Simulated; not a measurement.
# Timings for MgAlH2O: PBE, CCSD(T) and more

MgAlH2O has 5 atoms, and is taken here with a charge of −1 and with spin multiplicity 1. A run at the CCSD(T)/def2-TZVPPD level (157 basis functions) needed 27 s, on 2 threads of an Arm Neoverse V1. Every run below took under a minute.

Neighbour distances: Mg–Al 2.88 Å, Al–O 1.62 Å, Mg–H 1.76 Å. Single points, run with an electronic-structure code. Settings: def2-TZVPPD (157 functions). Each run used 2 threads of an Arm Neoverse V1.

| Method | Energy (hartree) | Correlation energy (hartree) | HOMO–LUMO gap (eV) | Wall time | Notes |
| --- | --- | --- | --- | --- | --- |
| PBE-D4 | −518.68683 | – | – | 1.6 s |  |
| r²SCAN-D4 | −518.92863 | – | – | 3.4 s |  |
| B3LYP-D4 | −519.07995 | – | – | 2.4 s |  |
| PBE0-D4 | −518.71655 | – | 4.40 | 2.1 s |  |
| ωB97M-V | −518.96657 | – | – | 7.0 s |  |
| CCSD(T) | −518.20021 | −0.59206 | – | 27 s | 7 frozen orbitals |

With matching settings and hardware, r²SCAN-D4 took about 2.1 times as long as PBE-D4, ωB97M-V about 4.4 times and CCSD(T) about 17 times.

The CCSD(T) run was launched with `dft run in.yaml --threads 2 --pin off --events-out ev --progress --plain --max-ram 4352MiB`.

Times are wall-clock times, each measured once on a shared host, where other jobs can slow it. The times of the program are those of a development build of December 2026. Unless noted, its times include a search for a lower state from other starts. Results belong to these settings; their convergence is not shown here.
